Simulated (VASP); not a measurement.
# Ir4O at 2 levels of theory: results, times and hardware

The system is a slab of composition Ir4O. A run at the r²SCAN level (5 atoms, 11×11×1 k mesh) needed 11 min in VASP, with 1 MPI rank on an Intel Xeon 6975P-C (Granite Rapids).

Cell: 5 atoms, edges of 2.718, 2.718 and 24.766 Å, angles of 90°. Single points with forces and stress, computed with VASP 6.6.1. Settings: plane waves to 520 eV with PAW (Ir, O); an 11×11×1 k mesh; no spin polarisation. Each one ran with 1 MPI rank on an Intel Xeon 6975P-C (Granite Rapids).
- LDA: 2.6 min; no gap, largest force 1.512 eV/Å
- r²SCAN: 11 min; no gap, largest force 1.231 eV/Å

At the same numerical settings on the same kind of machine, r²SCAN took about 4.4 times as long as LDA. The forces show that the atoms are well away from equilibrium. The time of r²SCAN includes a first step with PBE, which took 2.0 min.

Each step of the r²SCAN run was launched with `mpirun -np 1 vasp_std > vasp.out`.

Each time is the wall time of a single run on a host shared with other jobs, which makes it rough. Results belong to these settings; their convergence is not shown here.
